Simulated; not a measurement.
# What PBE and CCSD(T) cost for C3HN3Si

C3HN3Si (SMILES N#C[SiH](C#N)C#N) has 8 atoms, and is taken here as neutral and with spin multiplicity 3, which need not be its ground state. A run at the CCSD(T)/cc-pVDZ level (107 basis functions) finished in 4.6 min, on 1 thread of an Intel Xeon 6975P-C (Granite Rapids).

Neighbour distances: Si–C 1.83 Å, C–N 1.15 Å, Si–H 1.47 Å. Single points, run with an electronic-structure code. Settings: cc-pVDZ (107 functions); unrestricted. Each one ran with 1 thread of an Intel Xeon 6975P-C (Granite Rapids).

| Method | Energy (hartree) | Correlation energy (hartree) | Wall time | Notes |
| --- | --- | --- | --- | --- |
| BLYP | −568.35567 | – | 82 s |  |
| PBE | −567.94206 | – | 2.0 min |  |
| r²SCAN | −568.24301 | – | 2.7 min |  |
| HF | −566.30023 | – | 56 s |  |
| B3LYP | −568.43442 | – | 81 s |  |
| CAM-B3LYP | −568.28514 | – | 42 s |  |
| PBE0 | −567.96999 | – | 80 s |  |
| MP2 | −567.14076 | −0.84053 | 46 s | 11 frozen orbitals |
| CCSD(T) | −567.22364 | −0.92341 | 4.6 min | 11 frozen orbitals |

No ratio to PBE is drawn for the higher levels, because of different settings or searches for a lower state. MP2 gives 91 % of the correlation energy of CCSD(T).

The CCSD(T) run was launched with `dft run molecule.yaml --threads 1 --pin off --max-ram 2610MiB --events-out events.jsonl --progress --plain --runs-dir runs`.

Each time is the wall time of a single run on a host shared with other jobs, which makes it rough. The times of the program are those of a development build of December 2026. Unless noted, its times include a search for a lower state from other starts. The results hold for the settings shown, and need not be converged.
